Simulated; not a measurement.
# CH3AlBrCl at 11 levels of theory: results, times and hardware

CH3AlBrCl has 7 atoms, and is taken here as neutral and with spin multiplicity 1. A run at the CCSD(T)/def2-TZVPP level (205 basis functions) finished in 24 s, on 8 threads of an Intel Xeon Platinum 8488C (Sapphire Rapids). Every run below took under a minute.

Neighbour distances: Al–Br 2.25 Å, Al–Cl 2.09 Å, Al–C 1.93 Å, C–H 1.09 Å. The geometry need not be a minimum. Single points, computed with an electronic-structure code. Each run used 8 threads of an Intel Xeon Platinum 8488C (Sapphire Rapids).

| Method | Basis | Energy (hartree) | Correlation energy (hartree) | HOMO–LUMO gap (eV) | Wall time | Notes |
| --- | --- | --- | --- | --- | --- | --- |
| BLYP-D4 | def2-TZVPP (205 functions) | −3316.89915 | – | – | 0.85 s |  |
| PBE-D4 | def2-TZVPP (205 functions) | −3316.12134 | – | – | 0.90 s |  |
| B97M-V | def2-TZVPP (205 functions) | −3316.25145 | – | – | 2.8 s |  |
| r²SCAN-D4 | def2-TZVPP (205 functions) | −3316.79546 | – | – | 1.6 s |  |
| B3LYP-D4 | def2-TZVPP (205 functions) | −3316.96605 | – | – | 1.2 s |  |
| PBE0-D4 | def2-TZVPP (205 functions) | −3316.28064 | – | 7.51 | 1.4 s |  |
| ωB97M-V | def2-TZVPP (205 functions) | −3316.68451 | – | – | 2.9 s |  |
| B2PLYP | def2-TZVPP (205 functions) | −3316.22223 | – | – | 2.3 s | 20 frozen orbitals |
| MP2 | def2-QZVPP (376 functions) | −3314.78573 | −1.06655 | – | 7.5 s | 20 frozen orbitals |
| RPA@PBE | def2-TZVPP (205 functions) | −3314.74438 | −1.14323 | – | 1.9 s | 20 frozen orbitals |
| CCSD(T) | def2-TZVPP (205 functions) | −3314.42558 | −0.77722 | – | 24 s | 20 frozen orbitals |

On like hardware and at like settings, B2PLYP/def2-TZVPP took about 0.82 times as long as B97M-V/def2-TZVPP, RPA@PBE/def2-TZVPP about 0.69 times and CCSD(T)/def2-TZVPP about 8.5 times. A ratio under one can come from fewer iterations or a quieter host. No ratio to B97M-V/def2-TZVPP is drawn for MP2/def2-QZVPP, since the runs differ in settings.

The CCSD(T)/def2-TZVPP run was launched with `dft run in.yaml --threads 8 --pin off --events-out ev --progress --plain --max-ram 19148MiB`.

Each time is the wall time of a single run on a host shared with other jobs, which makes it rough. The program was a development build of December 2026, and later builds may differ in speed. Unless noted, its times include a search for a lower state from other starts. Results belong to these settings; their convergence is not shown here.
